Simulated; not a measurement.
# How long does r²SCAN take for LiHg?

The system is a crystal of composition LiHg. A relaxation of cell and atoms at the r²SCAN level (4 atoms, 12×12×12 k mesh) took 69 s, on 1 thread of an Arm Neoverse V1.

Starting cell: 4 atoms, space group Fd-3m, edges of 4.708 Å, angles of 60°, 18.45 Å³ per atom. Relaxation of cell and atoms, computed with an electronic-structure code. Settings: plane waves to 500 eV with PAW; a 12×12×12 k mesh; no spin polarisation. r²SCAN took 69 s on 1 thread of an Arm Neoverse V1. Result: relaxed volume 18.55 Å³/atom, no gap.

Starting cell: 4 atoms, space group Fd-3m, edges of 4.395 Å, angles of 60°, 15.01 Å³ per atom. Relaxation of cell and atoms, run with an electronic-structure code. Settings: plane waves to 420 eV with PAW; a 6×6×6 k mesh; no spin polarisation. PBEsol took 7.1 s on 1 thread of an Arm Neoverse V2. Result: relaxed volume 18.03 Å³/atom, no gap.

The r²SCAN run was launched with `dft run input.yaml --threads 1 --pin off --max-ram 2560MiB --backend cpu --events-out ev --progress --plain --runs-dir out`.

Times are wall-clock times, each measured once on a shared host, where other jobs can slow it. The program was a development build of December 2026, and later builds may differ in speed. Results belong to these settings; their convergence is not shown here.
